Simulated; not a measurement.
# Timings for C3H6FIn: B97 and ωB97

C3H6FIn has 11 atoms, and is taken here with a charge of −1 and with spin multiplicity 2. A run at the ωB97/ANO-RCC-VTZP level (272 basis functions) finished in 59 s, on 4 threads of an Arm Neoverse V1. Every run below took under five minutes.

Neighbour distances include: In–C 2.14 to 2.15 Å, C–F 1.35 Å, C–C 1.32 Å, In–H 1.73 Å. Single point, run with an electronic-structure code. Settings: x2c-TZVPPall (268 functions); restricted open-shell. B97 took 19 s on 4 threads of an Arm Neoverse V1. Result: energy −6098.79517 hartree.

Another geometry was used too. Neighbour distances include: In–C 1.88 to 2.22 Å, C–F 1.39 Å, C–C 1.54 Å, In–H 1.86 Å. The geometry need not be a minimum. Single point with forces, computed with an electronic-structure code. Settings: ANO-RCC-VTZP (272 functions); unrestricted. ωB97 took 59 s on 4 threads of an Arm Neoverse V1. Result: energy −6098.92936 hartree.

The ωB97/ANO-RCC-VTZP run was launched with `dft run in.yaml --threads 4 --pin off --events-out ev --progress --plain --max-ram 10444MiB`.

Times are wall-clock times, each measured once on a shared host, where other jobs can slow it. The program was a development build of December 2026, and later builds may differ in speed. Unless noted, its times include a search for a lower state from other starts. The results hold for the settings shown, and need not be converged.
